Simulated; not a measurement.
# MgGa2O2: results and run times by method

The system is a crystal of composition MgGa2O2. A run at the r²SCAN level (5 atoms, 10×10×4 k mesh) finished in 25 s, on 1 thread of an Arm Neoverse V2. Every run below took under five minutes.

Cell: 5 atoms, space group P-3m1, edges of 3.332, 3.332 and 7.297 Å, angles of 90°, 90° and 60°, 14.02 Å³ per atom. Single points with forces and stress, run with an electronic-structure code. Settings: a 10×10×4 k mesh; no spin polarisation. Each run used 1 thread of an Arm Neoverse V2.

| Method | Basis | Gap (eV) | Pressure (GPa) | Largest force (eV/Å) | Wall time | Notes |
| --- | --- | --- | --- | --- | --- | --- |
| PBE | PAW, 420 eV | none | 0.0 | 0.001 | 72 s | also bands on a path, DOS, Bader charges, populations and fields on a grid |
| r²SCAN | PAW, 500 eV | none | −4.2 | 0.371 | 25 s |  |

No cost ratio is given, since the runs differ in settings.

The r²SCAN run was launched with `dft run input.yaml --threads 1 --pin off --max-ram 2560MiB --backend cpu --events-out ev --progress --plain --runs-dir out`.

Each time is the wall time of a single run on a shared host, where other jobs can slow it. The program was a development build of December 2026, and later builds may differ in speed. Results belong to these settings; their convergence is not shown here.
